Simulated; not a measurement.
CH4MgS2: results and run times by method

CH4MgS2 (SMILES C[S][Mg][SH]) has 8 atoms, and is taken here as neutral and with spin multiplicity 1. A run at the CCSD(T)/def2-QZVPP level (380 basis functions) needed 11 s, on one NVIDIA H100 GPU and 2 threads of an AMD EPYC 7R13 (Zen 3). Every run below took under a minute.

Neighbour distances: Mg–S 2.28 to 2.29 Å, C–S 1.83 Å, S–H 1.35 Å, C–H 1.09 Å. Single points, run with an electronic-structure code.

Method     Basis                       Energy (hartree)  Correlation energy (hartree)  HOMO–LUMO gap (eV)  Dipole (D)  Wall time  Hardware                                            Notes
PBE-D4     def2-TZVPP (203 functions)  −1036.57543       –                             3.47                1.40        2.7 s      2 threads, AMD EPYC 7R13 (Zen 3)                    also forces
r²SCAN-D4  def2-TZVPP (203 functions)  −1036.99182       –                             4.10                1.46        4.6 s      2 threads, AMD EPYC 7R13 (Zen 3)                    also forces
B3LYP-D4   def2-TZVPP (203 functions)  −1037.16626       –                             4.83                1.38        5.0 s      2 threads, AMD EPYC 7R13 (Zen 3)                    also forces
PBE0-D4    def2-TZVPP (203 functions)  −1036.66742       –                             5.31                –           3.3 s      2 threads, AMD EPYC 7R13 (Zen 3)
ωB97M-V    def2-TZVPP (203 functions)  −1037.01414       –                             8.85                1.36        12 s       2 threads, AMD EPYC 7R13 (Zen 3)                    also forces
B2PLYP     def2-TZVPP (203 functions)  −1036.73779       –                             –                   –           7.0 s      2 threads, AMD EPYC 7R13 (Zen 3)                    12 frozen orbitals
CCSD(T)    def2-TZVPP (203 functions)  −1035.80089       −0.80737                      –                   –           2.7 s      1 × NVIDIA H100 + 2 threads, AMD EPYC 7R13 (Zen 3)  12 frozen orbitals
CCSD(T)    def2-QZVPP (380 functions)  −1035.91964       −0.89274                      –                   –           11 s       1 × NVIDIA H100 + 2 threads, AMD EPYC 7R13 (Zen 3)  12 frozen orbitals

At the same numerical settings on the same kind of machine, r²SCAN-D4/def2-TZVPP took about 1.7 times as long as PBE-D4/def2-TZVPP, and ωB97M-V/def2-TZVPP about 4.5 times. No ratio to PBE-D4/def2-TZVPP is drawn for some of the others, since the runs differ in hardware or settings.

The CCSD(T)/def2-QZVPP run was launched with:
    dft run in.yaml --threads 2 --pin off --events-out ev --progress --plain --max-ram 20480MiB --backend cuda --devices 0, --max-vram 18GiB

Each time is the wall time of a single run on a host shared with other jobs, which makes it rough. Other jobs may have used the GPU too. The times of the program are those of a development build of December 2026. Unless noted, its times include a search for a lower state from other starts. The results hold for the settings shown, and need not be converged.
